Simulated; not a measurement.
# CrN2H4: results and run times by method

CrN2H4 has 7 atoms, and is taken here with a charge of +1 and with spin multiplicity 4, which need not be its ground state. A run at the PBE-QIDH/def2-TZVP level (131 basis functions) took 18 s, on 2 threads of an Intel Xeon Platinum 8375C (Ice Lake), building on an earlier run. Every run below took under a minute.

Neighbour distances: Cr–N 1.87 Å, N–H 1.01 Å. Single points, run with an electronic-structure code. Settings: def2-TZVP (131 functions); unrestricted; no search from other starts; started from an earlier run. Hardware for each run: 2 threads of an Intel Xeon Platinum 8375C (Ice Lake).

| Method | Energy (hartree) | Wall time | Notes |
| --- | --- | --- | --- |
| BLYP-D4 | −1156.20194 | 3.7 s |  |
| PBE-D4 | −1155.82351 | 3.0 s |  |
| B97M-V | −1155.90350 | 11 s |  |
| r²SCAN-D4 | −1156.09571 | 4.9 s |  |
| LC-ωPBE | −1155.90693 | 8.0 s |  |
| PBE0-D4 | −1155.83254 | 4.5 s |  |
| PBE-QIDH | −1155.64325 | 18 s | 7 frozen orbitals |

No ratio to PBE-D4 is drawn for the higher levels, because of a start from an earlier run. ⟨S²⟩ of the unrestricted determinant reaches 4.49, against 3.75 for a pure spin state.

The PBE-QIDH run was launched with `dft run in.yaml --threads 2 --pin off --events-out ev --progress --plain --max-ram 4352MiB`.

Times are wall-clock times, each measured once on a shared host, where other jobs can slow it. The times of the program are those of a development build of December 2026. The results hold for the settings shown, and need not be converged.
